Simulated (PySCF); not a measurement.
Timings for C4H5N: KT3, PBE0 and more

C4H5N (SMILES [C-]#[N+]CC=C) has 10 atoms, and is taken here as neutral and with spin multiplicity 1. An NMR calculation at the PBE0/pcSseg-2 level (250 basis functions) needed 39 s in PySCF, on 1 thread of an Arm Neoverse N1. Every run below took under a minute.

Neighbour distances: C–N 1.16 to 1.42 Å, C–C 1.32 to 1.50 Å, C–H 1.08 to 1.10 Å. NMR calculations, run with PySCF 2.14.0 (with in-house routines). Settings: pcSseg-2 (250 functions); density fitting. Hardware for each run: 1 thread of an Arm Neoverse N1.

Method   Mean C shielding (ppm)  Mean H shielding (ppm)  HOMO–LUMO gap (eV)  Wall time  Notes
KT3      67.5                    26.65                   5.62                51 s
B97-2    61.6                    26.61                   7.49                35 s
PBE0     59.4                    26.46                   7.80                39 s       also field gradients
ωB97X-D  59.2                    26.60                   11.52               44 s

With matching settings and hardware, ωB97X-D took about 0.88 times as long as KT3. A ratio under one can come from fewer iterations or a quieter host. No ratio to KT3 is drawn for PBE0, since the runs differ in settings.

Times are wall-clock times, each measured once on a host shared with other jobs, which makes it rough. The results hold for the settings shown, and need not be converged.
